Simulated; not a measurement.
# MoInCl4: results and run times by method

The system is a crystal of composition MoInCl4. A run at the r²SCAN level (12 atoms, 6×6×5 k mesh) finished in 5.1 min, on 1 thread of an AMD EPYC 9R45 (Zen 5). Every run below took under ten minutes.

Cell: 12 atoms, space group Cmmm, edges of 7.047, 7.047 and 7.340 Å, angles of 90°, 90° and 92.6°, 30.35 Å³ per atom. Single points with forces, stress and populations, computed with an electronic-structure code. Settings: spin-polarised. Each one ran with 1 thread of an AMD EPYC 9R45 (Zen 5).

| Method | Basis | k mesh | Gap (eV) | Pressure (GPa) | Largest force (eV/Å) | Wall time | Notes |
| --- | --- | --- | --- | --- | --- | --- | --- |
| PBE | PAW, 420 eV | 2×2×2 | 0.76 | 0.1 | 0.003 | 5.2 s |  |
| r²SCAN | PAW, 500 eV | 6×6×5 | 1.31 | −0.4 | 0.031 | 5.1 min | also bands on a path, DOS and fields on a grid |

No ratio is drawn from the two times, since the runs differ in settings.

The r²SCAN run was launched with `dft run input.yaml --threads 1 --pin off --max-ram 2560MiB --backend cpu --events-out ev --progress --plain --runs-dir out`.

Each time is the wall time of a single run on a host shared with other jobs, which makes it rough. The times of the program are those of a development build of December 2026. With spin, its times can include a search for a lower state. Gaps are read on the k mesh, which can miss the band edges. Some runs may not have reached the lowest state. The results hold for the settings shown, and need not be converged.
